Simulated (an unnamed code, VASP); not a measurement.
# How long does r²SCAN take for Mg3As4Te?

The system is a crystal of composition Mg3As4Te. A relaxation of cell and atoms at the r²SCAN+rVV10 level (8 atoms, 4×4×4 k mesh) needed 25 s in the unnamed code, on 4 threads of an Arm Neoverse V1.

Starting cell: 8 atoms, space group Pm-3m, edges of 5.563 Å, angles of 90°, 21.52 Å³ per atom. Relaxation of cell and atoms, computed with the unnamed code. Settings: plane waves to 500 eV with PAW; a 4×4×4 k mesh; no spin polarisation. r²SCAN+rVV10 took 25 s on 4 threads of an Arm Neoverse V1. Result: relaxed volume 21.58 Å³/atom, no gap.

The cell is the same as at the start above. Single point, computed with VASP 6.6.1. Settings: plane waves to 600 eV with PAW (As, Mg, Te); a 4×4×4 k mesh; no spin polarisation; PBEsol. Result: no gap, pressure 0.1 GPa.

The r²SCAN+rVV10 run was launched with `dft run input.yaml --threads 4 --pin off --max-ram 4608MiB --backend cpu --events-out ev --progress --plain --runs-dir out`.

Each time is the wall time of a single run on a shared host, where other jobs can slow it. The unnamed code was a development build of December 2026, and later builds may differ in speed. The results hold for the settings shown, and need not be converged.
